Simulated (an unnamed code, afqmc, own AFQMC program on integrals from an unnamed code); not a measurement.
# The cost of calculations on GaBP

GaBP has 3 atoms, and is taken here as neutral and with spin multiplicity 2. A run at the CCSDT(Q)/cc-pVDZ level (59 basis functions) finished in 88 s in the unnamed code, on 1 thread of an Arm Neoverse V1.

Neighbour distances: Ga–P 2.67 Å, Ga–B 2.07 Å, B–P 1.67 Å. The geometry need not be a minimum. Single points, run with the unnamed code. Settings: cc-pVDZ (59 functions). Hardware for each run: 1 thread of an Arm Neoverse V1.

| Method | Energy (hartree) | Correlation energy (hartree) | Dipole (D) | Wall time | Notes |
| --- | --- | --- | --- | --- | --- |
| BLYP | −2291.00816 | – | – | 7.0 s | unrestricted |
| PBE | −2290.45736 | – | – | 6.5 s | unrestricted |
| r²SCAN | −2290.88423 | – | 1.93 | 12 s | unrestricted; also forces |
| HF | −2288.56064 | – | – | 5.0 s | unrestricted |
| B3LYP | −2291.00761 | – | – | 4.3 s | unrestricted |
| CAM-B3LYP | −2291.03096 | – | – | 5.5 s | unrestricted |
| PBE0 | −2290.52093 | – | 2.11 | 4.9 s | unrestricted; also forces |
| B2PLYP | −2290.36306 | – | – | 6.5 s | 20 frozen orbitals; unrestricted |
| RPA@PBE | −2288.92375 | −0.40958 | – | 9.5 s | 20 frozen orbitals; unrestricted |
| SC-NEVPT2(11,7) | −2288.75768 | – | – | 7.0 s | frozen core; restricted open-shell |
| CCSD(T) | −2288.82517 | −0.28327 | – | 35 s | 20 frozen orbitals; restricted open-shell; also forces |
| CCSDT(Q) | −2288.82869 | −0.26805 | – | 88 s | 20 frozen orbitals; unrestricted |

No ratio to PBE is drawn for the higher levels, because of different settings or searches for a lower state. ⟨S²⟩ of the unrestricted determinant reaches 1.40, against 0.75 for a pure spin state. The T1 diagnostic reaches 0.099, so coupled cluster is less dependable here than usual.

Another geometry was used too. Neighbour distances: Ga–P 2.62 Å, Ga–B 2.07 Å, B–P 1.70 Å. Single point, run with afqmc (an in-house AFQMC program). Settings: cc-pVDZ (59 functions); unrestricted; 11 correlated electrons; integrals made beforehand. AFQMC/HF (phaseless, with the HF trial state; statistical error 2.22 millihartree) result: energy −2288.82484 hartree.

The CCSDT(Q) run was launched with `dft run in.yaml --threads 1 --pin off --events-out ev --progress --plain --max-ram 2393MiB`.

Times are wall-clock times, each measured once on a host shared with other jobs, which makes it rough. The unnamed code was a development build of December 2026, and later builds may differ in speed. Unless noted, its times include a search for a lower state from other starts. The results hold for the settings shown, and need not be converged.
